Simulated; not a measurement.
Timings for CH4BFMg: B3LYP and PBE0

CH4BFMg has 8 atoms, and is taken here as neutral and with spin multiplicity 1. A geometry optimisation at the PBE0-D4/def2-TZVP level (149 basis functions) finished in 43 s, on 2 threads of an Arm Neoverse V1. Every run below took under five minutes.

Neighbour distances at the start include: Mg–F 2.35 Å, Mg–B 2.08 Å, B–F 1.39 Å, B–C 1.58 Å. Geometry optimisations, run with an electronic-structure code.

Method   Basis                      Energy (hartree)  Dipole (D)  Wall time  Hardware
B3LYP    def2-SVP (80 functions)    −365.13066        1.20        84 s       1 thread, Intel Xeon at 2.5 GHz (Skylake/Cascade Lake)
PBE0-D4  def2-TZVP (149 functions)  −365.07700        1.23        43 s       2 threads, Arm Neoverse V1

No ratio is drawn from the two times, since the runs differ in hardware and settings.

The PBE0-D4/def2-TZVP run was launched with:
    dft run in.yaml --threads 2 --pin off --events-out ev --progress --plain --max-ram 4352MiB

Times are wall-clock times, each measured once on a shared host, where other jobs can slow it. The program was a development build of December 2026, and later builds may differ in speed. Unless noted, its times include a search for a lower state from other starts. The results hold for the settings shown, and need not be converged.
